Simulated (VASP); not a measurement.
# How long does r²SCAN take for TaPtGe4?

The system is a crystal of composition TaPtGe4. A run at the r²SCAN level (6 atoms, 8×8×8 k mesh) took 12 min in VASP, with 1 MPI rank on an AMD EPYC (Zen 5).

Cell: 6 atoms, space group I422, edges of 5.184 Å, angles of 108.3°, 108.3° and 111.9°, 17.85 Å³ per atom. Single points with forces and stress, run with VASP 6.6.1. Settings: an 8×8×8 k mesh; no spin polarisation.

| Method | Basis | Gap (eV) | Pressure (GPa) | Largest force (eV/Å) | Wall time | Hardware |
| --- | --- | --- | --- | --- | --- | --- |
| PBE | PAW (Ge_d, Pt, Ta_pv), 500 eV | none | 0.0 | 0.001 | 4.0 min | 1 MPI rank, Intel Xeon |
| r²SCAN | PAW (Ge_d, Pt, Ta_pv), 550 eV | none | −2.8 | 0.026 | 12 min | 1 MPI rank, AMD EPYC (Zen 5) |

No ratio is drawn from the two times, since the runs differ in hardware and settings. The time of r²SCAN includes a first step with PBE, which took 3.3 min.

Each step of the r²SCAN run was launched with `mpirun -np 1 vasp_std > vasp.out`.

Each time is the wall time of a single run on a shared host, where other jobs can slow it. The results hold for the settings shown, and need not be converged.
